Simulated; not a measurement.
# Timings for ScVO4: PBE, HSE06 and more

The system is a crystal of composition ScVO4. A run at the HSE06 level (12 atoms, 4×4×4 k mesh) finished in 82 s, on one NVIDIA H100 GPU and 2 threads of an AMD EPYC 7R13 (Zen 3). Every run below took under five minutes.

Cell: 12 atoms, space group I4_1/amd, edges of 5.687 Å, angles of 106.8°, 106.8° and 114.9°, 11.72 Å³ per atom. Single points with forces, stress and bands on a path, run with an electronic-structure code. Settings: no spin polarisation. Each run used one NVIDIA H100 GPU and 2 threads of an AMD EPYC 7R13 (Zen 3).
- PBE (plane waves to 420 eV with PAW; 6×6×6 mesh): 14 s; gap 2.65 eV, pressure 4.6 GPa, largest force 0.320 eV/Å
- r²SCAN (plane waves to 500 eV with PAW; 6×6×6 mesh; also fields on a grid): 15 s; gap 3.02 eV, pressure 0.0 GPa, largest force 0.003 eV/Å
- HSE06 (plane waves to 420 eV with PAW; 4×4×4 mesh): 82 s; gap 4.16 eV, pressure −2.2 GPa, largest force 0.530 eV/Å
- PBE0 (plane waves to 420 eV with PAW; 4×4×4 mesh; also fields on a grid): 90 s; gap 4.92 eV, pressure −2.3 GPa, largest force 0.534 eV/Å

No ratio to PBE is drawn for r²SCAN, HSE06 or PBE0, since the runs differ in settings.

Starting cell: 12 atoms, space group I4_1/amd, edges of 5.733 Å, angles of 106.7°, 106.7° and 115.1°, 12.00 Å³ per atom. Relaxation of cell and atoms, computed with an electronic-structure code. Settings: plane waves to 500 eV with PAW; a 6×6×6 k mesh; no spin polarisation. r²SCAN took 17 s on one NVIDIA H100 GPU and 2 threads of an AMD EPYC 7R13 (Zen 3). Result: relaxed volume 11.72 Å³/atom, gap 3.02 eV.

Each time is the wall time of a single run on a shared host, where other jobs can slow it. Other jobs may have used the GPU too. The times of the program are those of a development build of December 2026. Gaps are read on the k mesh, which can miss the band edges. The results hold for the settings shown, and need not be converged.
